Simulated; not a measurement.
What HF and CAM-B3LYP cost for C3H8F2SSi

C3H8F2SSi (SMILES C[SiH](S)C(C)(F)F) has 15 atoms, and is taken here as neutral and with spin multiplicity 1. A geometry optimisation at the CAM-B3LYP-D4/STO-3G level (51 basis functions) finished in 1.9 min, on 1 thread of an Arm Neoverse V2. Every run below took under five minutes.

Neighbour distances at the start include: Si–S 2.17 Å, Si–C 1.79 to 1.90 Å, C–F 1.39 Å, C–C 1.51 Å. Geometry optimisations, run with an electronic-structure code. Each run used 1 thread of an Arm Neoverse V2.

Method        Basis                  Energy (hartree)  Dipole (D)  Wall time  Notes
HF            6-31G (87 functions)   −1003.42522       2.73        90 s
CAM-B3LYP-D4  STO-3G (51 functions)  −994.28918        1.65        1.9 min    unrestricted

No ratio is drawn from the two times, since the runs differ in settings.

The CAM-B3LYP-D4/STO-3G run was launched with:
    dft run input.yaml --threads 1 --pin off --max-ram 2048MiB --backend cpu --events-out ev --progress --plain --runs-dir out

Times are wall-clock times, each measured once on a shared host, where other jobs can slow it. The program was a development build of December 2026, and later builds may differ in speed. Unless noted, its times include a search for a lower state from other starts. The results hold for the settings shown, and need not be converged.
